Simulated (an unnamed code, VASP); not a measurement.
ZnAl15N16: results and run times by method

The system is a supercell of composition ZnAl15N16 with a charge of −1 per cell. A run at the HSE06 level (32 atoms, 1×1×1 shifted k mesh) took 8.7 s in the unnamed code, on one NVIDIA H100 GPU and 2 threads of an AMD EPYC 7R13 (Zen 3), building on an earlier run.

Cell: 32 atoms, edges of 6.260, 6.260 and 10.036 Å, angles of 90°, 90° and 120°, 10.65 Å³ per atom. Single points with forces, run with the unnamed code. Settings: a 1×1×1 shifted k mesh; no spin polarisation. Each run used one NVIDIA H100 GPU and 2 threads of an AMD EPYC 7R13 (Zen 3).

Method  Basis        Gap (eV)  Largest force (eV/Å)  Wall time  Notes
LDA     PAW, 420 eV  5.07      0.143                 2.1 s
PBE     PAW, 550 eV  5.16      0.023                 5.5 s
r²SCAN  PAW, 500 eV  5.74      0.049                 6.0 s
HSE06   PAW, 420 eV  6.58      0.078                 8.7 s      started from an earlier run; also populations and analysis of states

No ratio to PBE is drawn for r²SCAN or HSE06, since the runs differ in settings. The gap is 1.51 eV wider with HSE06 than with LDA.

Another structure of this composition: 32 atoms, edges of 6.260, 6.260 and 10.035 Å, angles of 90°, 90° and 120°, 10.64 Å³ per atom. Single points with forces and stress, run with VASP 6.6.1. Settings: a 1×1×1 shifted k mesh; no spin polarisation; symmetry off. Each run used 1 MPI rank on an Intel Xeon.

Method  Basis                    Largest force (eV/Å)  Notes
PBE     PAW (Al, N, Zn), 520 eV  0.058
r²SCAN  PAW (Al, N, Zn), 580 eV  0.072                 also fields on a grid
HSE06   PAW (Al, N, Zn), 520 eV  0.103                 PRECFOCK = Fast; also fields on a grid

Each step of the HSE06 (VASP) run was launched with:
    mpirun -np 1 vasp_std > vasp.out

Each time is the wall time of a single run on a shared host, where other jobs can slow it. Other jobs may have used the GPU too. The times of the unnamed code are those of a development build of December 2026. Gaps lie between the cell's highest filled and lowest empty level on the k mesh. The 1×1×1 mesh is coarse, and a denser one would cost more. The results hold for the settings shown, and need not be converged.
